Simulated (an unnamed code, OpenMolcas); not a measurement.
# CBrClF2 at 2 levels of theory: results, times and hardware

CBrClF2 has 5 atoms, and is taken here with a charge of −1 and with spin multiplicity 2. A run at the PBE0/def2-TZVPD level (220 basis functions) needed 14 s in the unnamed code, on 1 thread of an Intel Xeon Platinum 8488C (Sapphire Rapids).

Neighbour distances: C–Br 1.97 Å, C–Cl 1.78 Å, C–F 1.33 Å. Single point, computed with the unnamed code. Settings: def2-TZVPD (220 functions); unrestricted; no search from other starts. PBE0 took 14 s on 1 thread of an Intel Xeon Platinum 8488C (Sapphire Rapids). Result: energy −3271.57488 hartree.

Another geometry was used too. Neighbour distances: C–Br 1.94 Å, C–Cl 1.75 Å, C–F 1.33 Å. Single point with forces, run with OpenMolcas 26.06. Settings: def2-TZVPP (183 functions); unrestricted; RICD fitting; PBEsol on 1 thread of an Arm Neoverse V2. Result: energy −3268.34929 hartree.

The highest filled level lies above zero in at least one run, where the extra charge is then held only by the finite basis.

The PBE0/def2-TZVPD run was launched with `dft run input.yaml --threads 1 --pin off --max-ram 2610MiB --events-out events.jsonl --progress --plain --runs-dir runs`.

Times are wall-clock times, each measured once on a host shared with other jobs, which makes it rough. The times of the unnamed code are those of a development build of December 2026. Results belong to these settings; their convergence is not shown here.
